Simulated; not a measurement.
# Timings for TiF2: PBE, CCSDT(Q) and more

TiF2 has 3 atoms, and is taken here as neutral and with spin multiplicity 7, which need not be its ground state. A run at the CCSDT(Q)/def2-SVP level (59 basis functions) needed 50 s, on one NVIDIA H100 GPU and 2 threads of an AMD EPYC 7R13 (Zen 3). Every run below took under ten minutes.

Neighbour distances: Ti–F 2.02 Å. Single points, computed with an electronic-structure code. Settings: def2-SVP (59 functions); unrestricted.

| Method | Energy (hartree) | Correlation energy (hartree) | Wall time | Hardware | Notes |
| --- | --- | --- | --- | --- | --- |
| PBE | −1048.03092 | – | 1.9 min | 1 thread, AMD EPYC 7R13 (Zen 3) |  |
| B97M-V | −1048.17899 | – | 4.9 min | 1 thread, AMD EPYC 7R13 (Zen 3) |  |
| r²SCAN | −1048.35030 | – | 2.4 min | 1 thread, AMD EPYC 7R13 (Zen 3) |  |
| HF | −1046.75763 | – | 16 s | 1 thread, AMD EPYC 7R13 (Zen 3) |  |
| B3LYP | −1048.47439 | – | 54 s | 1 thread, AMD EPYC 7R13 (Zen 3) |  |
| PBE0 | −1048.07991 | – | 76 s | 1 thread, AMD EPYC 7R13 (Zen 3) |  |
| ωB97M-V | −1048.34824 | – | 5.4 min | 1 thread, AMD EPYC 7R13 (Zen 3) |  |
| B2PLYP | −1048.05928 | – | 70 s | 1 thread, AMD EPYC 7R13 (Zen 3) | 11 frozen orbitals |
| RPA@PBE | −1047.30169 | −0.56758 | 2.9 min | 1 thread, AMD EPYC 7R13 (Zen 3) | 11 frozen orbitals |
| CCSD(T) | −1047.09750 | −0.33987 | 2.3 min | 1 thread, AMD EPYC 7R13 (Zen 3) | 11 frozen orbitals |
| CCSDT(Q) | −1047.09839 | −0.34075 | 50 s | 1 × NVIDIA H100 + 2 threads, AMD EPYC 7R13 (Zen 3) | 11 frozen orbitals |

No ratio to PBE is drawn for the higher levels, because of different hardware or searches for a lower state. CCSDT(Q) lies 0.89 millihartree below CCSD(T).

The CCSDT(Q) run was launched with `dft run in.yaml --threads 2 --pin off --events-out ev --progress --plain --max-ram 16896MiB --backend cuda --devices 0, --max-vram 18GiB`.

Each time is the wall time of a single run on a host shared with other jobs, which makes it rough. Other jobs may have used the GPU too. The program was a development build of December 2026, and later builds may differ in speed. Unless noted, its times include a search for a lower state from other starts. Results belong to these settings; their convergence is not shown here.
